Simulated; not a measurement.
# What PBEsol and HSE06 cost for FeSi127C128

The system is a supercell of composition FeSi127C128 with a charge of +1 per cell. A run at the HSE06 level (256 atoms, 1×1×1 shifted k mesh) needed 13 min, on one NVIDIA GB300 GPU and 8 threads of an Arm Neoverse V2.

Cell: 256 atoms, edges of 12.312, 10.663 and 20.152 Å, angles of 90°, 10.33 Å³ per atom. Single point with forces, populations and analysis of states, run with an electronic-structure code. Settings: plane waves to 420 eV with PAW; a 1×1×1 shifted k mesh; spin-polarised; symmetry off. HSE06 took 13 min on one NVIDIA GB300 GPU and 8 threads of an Arm Neoverse V2. Result: largest force 0.466 eV/Å.

At one k point in this cell, the results of HSE06 may be off.

Starting cell: 256 atoms, edges of 12.312, 10.663 and 20.152 Å, angles of 90°, 10.33 Å³ per atom. Its atoms' positions may differ from those above. Relaxation of the atoms, computed with an electronic-structure code. Further output: populations. Settings: plane waves to 420 eV with PAW; a 1×1×1 shifted k mesh; spin-polarised; symmetry off. PBEsol took 50 s on one NVIDIA GB300 GPU and 8 threads of an Arm Neoverse V2. Result: no gap, net moment 1.00 μB.

The HSE06 run was launched with `dft run in.yaml --threads 8 --pin off --max-ram 118750MiB --runs-dir r --events-out ev --progress --plain --backend cuda --devices 0,`.

Times are wall-clock times, each measured once on a shared host, where other jobs can slow it. Other jobs may have used the GPU too. The times of the program are those of a development build of December 2026. With spin, its times can include a search for a lower state. The 1×1×1 mesh is coarse, and a denser one would cost more. The results hold for the settings shown, and need not be converged.
